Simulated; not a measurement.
How long does CCSD(T) take for C6H5NO2?

C6H5NO2 (SMILES C=Cc1ncc(C=O)o1) has 14 atoms, and is taken here as neutral and with spin multiplicity 1. A run at the CCSD(T)/def2-SVP level (151 basis functions) took 55 s, on 4 threads of an Arm Neoverse V2. Every run below took under a minute.

Neighbour distances: C–O 1.21 to 1.37 Å, C–N 1.31 to 1.37 Å, C–C 1.34 to 1.46 Å, C–H 1.09 to 1.12 Å. Single points, run with an electronic-structure code. Each one ran with 4 threads of an Arm Neoverse V2.

Method   Basis                       Energy (hartree)  Correlation energy (hartree)  Wall time  Notes
MP2      def2-TZVPP (349 functions)  −436.00365        −1.58725                      12 s       9 frozen orbitals
CCSD(T)  def2-SVP (151 functions)    −435.30141        −1.38502                      55 s       9 frozen orbitals

No cost ratio is given, since the runs differ in settings.

Another geometry was used too. Neighbour distances: C–O 1.20 to 1.36 Å, C–N 1.32 to 1.34 Å, C–C 1.33 to 1.45 Å, C–H 1.07 to 1.11 Å. Single point, computed with an electronic-structure code. Settings: def2-SVP (151 functions); no search from other starts. r²SCAN-D4 took 6.0 s on 2 threads of an Intel Xeon at 2.5 GHz (Skylake/Cascade Lake). Result: energy −436.24381 hartree, HOMO–LUMO gap 3.20 eV.

The CCSD(T)/def2-SVP run was launched with:
    dft run input.yaml --threads 4 --pin off --max-ram 7830MiB --events-out events.jsonl --progress --plain --runs-dir runs

Each time is the wall time of a single run on a shared host, where other jobs can slow it. The times of the program are those of a development build of December 2026. Unless noted, its times include a search for a lower state from other starts. Results belong to these settings; their convergence is not shown here.
